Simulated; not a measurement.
# What PBE and CCSD(T) cost for CH2ISi

CH2ISi has 5 atoms, and is taken here with a charge of −1 and with spin multiplicity 1. A run at the CCSD(T)/def2-TZVPPD level (178 basis functions) needed 70 s, on 2 threads of an Arm Neoverse V1.

Neighbour distances: C–I 2.14 Å, Si–C 1.76 Å, Si–H 1.55 Å, C–H 1.09 Å. Single points, computed with an electronic-structure code. Settings: def2-TZVPPD (178 functions); core potential. Each one ran with 2 threads of an Arm Neoverse V1.
- PBE-D4: 2.7 s; energy −626.30968 hartree
- r²SCAN-D4: 6.0 s; energy −626.57939 hartree
- B3LYP-D4: 4.2 s; energy −626.64296 hartree
- PBE0-D4: 4.0 s; energy −626.35965 hartree, HOMO–LUMO gap 4.08 eV
- ωB97M-V: 14 s; energy −626.45705 hartree
- CCSD(T) (10 frozen orbitals): 70 s; energy −625.41398 hartree, correlation energy −0.81535 hartree

With matching settings and hardware, ωB97M-V took about 2.3 times as long as r²SCAN-D4, and CCSD(T) about 12 times. No ratio to r²SCAN-D4 is drawn for PBE0-D4, because of possibly different loads on the hosts.

The CCSD(T) run was launched with `dft run in.yaml --threads 2 --pin off --events-out ev --progress --plain --max-ram 4352MiB`.

Each time is the wall time of a single run on a shared host, where other jobs can slow it. The program was a development build of December 2026, and later builds may differ in speed. Unless noted, its times include a search for a lower state from other starts. Results belong to these settings; their convergence is not shown here.
